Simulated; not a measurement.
# C3H9ClTi at 2 levels of theory: results, times and hardware

C3H9ClTi has 14 atoms, and is taken here as neutral and with spin multiplicity 3, which need not be its ground state. A run at the CCSD(T)/def2-SVP level (136 basis functions) needed 90 s, on 2 threads of an Intel Xeon 6975P-C (Granite Rapids).

Neighbour distances: Ti–Cl 2.24 Å, Ti–C 2.08 to 2.20 Å, Ti–H 2.38 Å, C–H 1.09 to 1.11 Å. Single points, run with an electronic-structure code. Settings: unrestricted. Each run used 2 threads of an Intel Xeon 6975P-C (Granite Rapids).

| Method | Basis | Energy (hartree) | Correlation energy (hartree) | Wall time | Notes |
| --- | --- | --- | --- | --- | --- |
| MP2 | def2-TZVPP (325 functions) | −1427.90872 | −1.11055 | 1.7 min | 13 frozen orbitals |
| CCSD(T) | def2-SVP (136 functions) | −1427.32810 | −0.93732 | 90 s | 13 frozen orbitals |

No ratio is drawn from the two times, since the runs differ in settings.

The CCSD(T)/def2-SVP run was launched with `dft run input.yaml --threads 2 --pin off --max-ram 6090MiB --events-out events.jsonl --progress --plain --runs-dir runs`.

Each time is the wall time of a single run on a shared host, where other jobs can slow it. The program was a development build of December 2026, and later builds may differ in speed. Unless noted, its times include a search for a lower state from other starts. The results hold for the settings shown, and need not be converged.
